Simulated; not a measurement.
# The cost of calculations on ZrH

The system is a crystal of composition ZrH. A relaxation of cell and atoms at the r²SCAN level (2 atoms, 24×24×24 k mesh) took 10 min, on 1 thread of an Arm Neoverse V1.

Starting cell: 2 atoms, space group I-4m2, edges of 3.417 Å, angles of 122.5°, 122.5° and 85.7°, 13.54 Å³ per atom. Relaxations of cell and atoms, run with an electronic-structure code. Settings: a 24×24×24 k mesh; no spin polarisation. Hardware for each run: 1 thread of an Arm Neoverse V1.

| Method | Basis | Relaxed volume (Å³/atom) | Gap (eV) | Wall time | Notes |
| --- | --- | --- | --- | --- | --- |
| PBE | PAW, 420 eV | 13.43 | none | 3.6 min | also fields on a grid |
| r²SCAN | PAW, 500 eV | 13.42 | none | 10 min |  |

No cost ratio is given, since the runs differ in settings.

The r²SCAN run was launched with `dft run input.yaml --threads 1 --pin off --max-ram 3072MiB --backend cpu --events-out ev --progress --plain --runs-dir out`.

Each time is the wall time of a single run on a shared host, where other jobs can slow it. The program was a development build of December 2026, and later builds may differ in speed. The results hold for the settings shown, and need not be converged.
